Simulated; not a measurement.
# How long does CCSD(T) take for CH4GeS2?

CH4GeS2 (SMILES C[S][Ge][SH]) has 8 atoms, and is taken here as neutral and with spin multiplicity 1. A run at the CCSD(T)/def2-QZVPP level (406 basis functions) took 21 s, on one NVIDIA H100 GPU and 2 threads of an AMD EPYC 7R13 (Zen 3). Every run below took under a minute.

Neighbour distances: Ge–S 2.22 to 2.24 Å, C–S 1.81 Å, S–H 1.35 Å, C–H 1.09 Å. Single points, computed with an electronic-structure code.

| Method | Basis | Energy (hartree) | Correlation energy (hartree) | HOMO–LUMO gap (eV) | Dipole (D) | Wall time | Hardware | Notes |
| --- | --- | --- | --- | --- | --- | --- | --- | --- |
| PBE-D4 | def2-TZVPP (219 functions) | −2913.29700 | – | 3.15 | 2.16 | 3.8 s | 2 threads, AMD EPYC 7R13 (Zen 3) | also forces |
| r²SCAN-D4 | def2-TZVPP (219 functions) | −2913.91033 | – | 3.45 | 2.25 | 6.5 s | 2 threads, AMD EPYC 7R13 (Zen 3) | also forces |
| B3LYP-D4 | def2-TZVPP (219 functions) | −2914.09579 | – | 4.53 | 2.22 | 7.5 s | 2 threads, AMD EPYC 7R13 (Zen 3) | also forces |
| PBE0-D4 | def2-TZVPP (219 functions) | −2913.41518 | – | 4.93 | – | 5.0 s | 2 threads, AMD EPYC 7R13 (Zen 3) |  |
| ωB97M-V | def2-TZVPP (219 functions) | −2913.81256 | – | 8.84 | 2.22 | 15 s | 2 threads, AMD EPYC 7R13 (Zen 3) | also forces |
| B2PLYP | def2-TZVPP (219 functions) | −2913.33511 | – | – | – | 7.5 s | 2 threads, AMD EPYC 7R13 (Zen 3) | 20 frozen orbitals |
| CCSD(T) | def2-TZVPP (219 functions) | −2911.55819 | −0.84222 | – | – | 4.8 s | 1 × NVIDIA H100 + 2 threads, AMD EPYC 7R13 (Zen 3) | 20 frozen orbitals |
| CCSD(T) | def2-QZVPP (406 functions) | −2911.91266 | −1.13056 | – | – | 21 s | 1 × NVIDIA H100 + 2 threads, AMD EPYC 7R13 (Zen 3) | 20 frozen orbitals |

No ratio to PBE-D4/def2-TZVPP is drawn for the higher levels, because of different hardware or settings or possibly different loads on the hosts.

Neighbour distances at the start: Ge–S 2.25 Å, C–S 1.83 Å, S–H 1.32 Å, C–H 1.08 to 1.09 Å. Geometry optimisation, run with an electronic-structure code. Settings: def2-TZVP (177 functions). PBE0-D4 took 16 s on one NVIDIA H100 GPU and 2 threads of an AMD EPYC 7R13 (Zen 3). Result: energy −2913.41343 hartree, dipole 2.26 D.

The CCSD(T)/def2-QZVPP run was launched with `dft run in.yaml --threads 2 --pin off --events-out ev --progress --plain --max-ram 22528MiB --backend cuda --devices 0, --max-vram 18GiB`.

Times are wall-clock times, each measured once on a shared host, where other jobs can slow it. Other jobs may have used the GPU too. The times of the program are those of a development build of December 2026. Unless noted, its times include a search for a lower state from other starts. The results hold for the settings shown, and need not be converged.
